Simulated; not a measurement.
# Ba6O5 at 3 levels of theory: results, times and hardware

Ba6O5 has 11 atoms, and is taken here with a charge of −1 and with spin multiplicity 2. A run at the PBE0-D4/def2-TZVP level (395 basis functions) took 2.3 min, on 4 threads of an Arm Neoverse V1. Every run below took under five minutes.

Neighbour distances: Ba–Ba 3.72 to 4.20 Å, Ba–O 2.33 to 2.47 Å. Single points, computed with an electronic-structure code. Settings: def2-TZVP (395 functions); unrestricted; no search from other starts; core potential. Hardware for each run: 4 threads of an Arm Neoverse V1.
- PBE-D4 (started from an earlier run): 99 s; energy −529.62145 hartree
- r²SCAN-D4 (started from an earlier run): 3.4 min; energy −529.75186 hartree
- PBE0-D4: 2.3 min; energy −529.44080 hartree

No ratio to PBE-D4 is drawn for r²SCAN-D4 or PBE0-D4, because of different settings or a start from an earlier run. The highest filled level lies above zero in at least one run, where the extra charge is then held only by the finite basis. ⟨S²⟩ of the unrestricted determinant reaches 1.34, against 0.75 for a pure spin state.

The PBE0-D4 run was launched with `dft run in.yaml --threads 4 --pin off --events-out ev --progress --plain --max-ram 6963MiB`.

Times are wall-clock times, each measured once on a shared host, where other jobs can slow it. The times of the program are those of a development build of December 2026. The results hold for the settings shown, and need not be converged.
